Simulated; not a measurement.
# What PBE and CCSD(T) cost for NaBr2

NaBr2 has 3 atoms, and is taken here as neutral and with spin multiplicity 4, which need not be its ground state. A run at the CCSD(T)/def2-TZVPP level (128 basis functions) needed 34 s, on 4 threads of an Arm Neoverse V1, building on an earlier run. Every run below took under a minute.

Neighbour distances: Br–Br 2.64 Å. No bond of normal length joins Na and Br2, which come within 3.93 Å. Single points, run with an electronic-structure code. Settings: unrestricted. Hardware for each run: 4 threads of an Arm Neoverse V1.

| Method | Basis | Energy (hartree) | Correlation energy (hartree) | Wall time | Notes |
| --- | --- | --- | --- | --- | --- |
| PBE-D4 | def2-TZVP (128 functions) | −5309.64834 | – | 4.7 s | no search from other starts; started from an earlier run |
| revPBE-D4 | def2-TZVP (128 functions) | −5310.05993 | – | 4.6 s | no search from other starts; started from an earlier run |
| r²SCAN-D4 | def2-TZVP (128 functions) | −5310.46413 | – | 13 s | no search from other starts; started from an earlier run |
| HF | STO-3G (45 functions) | −5248.92468 | – | 0.75 s | no search from other starts |
| PBE0-D4 | def2-TZVP (128 functions) | −5309.82808 | – | 11 s | started from an earlier run |
| ωB97M-V | def2-TZVP (128 functions) | −5310.20267 | – | 38 s | no search from other starts; started from an earlier run |
| ωB97X-V | def2-TZVP (128 functions) | −5309.99546 | – | 30 s | no search from other starts; started from an earlier run |
| B2PLYP | def2-TZVP (128 functions) | −5309.68102 | – | 14 s | 19 frozen orbitals; no search from other starts; started from an earlier run |
| MP2 | def2-TZVP (128 functions) | −5307.30366 | −0.67997 | 3.4 s | 19 frozen orbitals; no search from other starts; started from an earlier run |
| RPA@PBE | def2-TZVP (128 functions) | −5307.65659 | −1.08761 | 4.2 s | 19 frozen orbitals; no search from other starts; started from an earlier run |
| CCSD(T) | def2-TZVPP (128 functions) | −5307.35381 | −0.73012 | 34 s | 19 frozen orbitals; no search from other starts; started from an earlier run |

No ratio to PBE-D4/def2-TZVP is drawn for the higher levels, because of different settings or a start from an earlier run.

The CCSD(T)/def2-TZVPP run was launched with `dft run in.yaml --threads 4 --pin off --events-out ev --progress --plain --max-ram 3916MiB`.

Each time is the wall time of a single run on a host shared with other jobs, which makes it rough. The times of the program are those of a development build of December 2026. Unless noted, its times include a search for a lower state from other starts. Results belong to these settings; their convergence is not shown here.
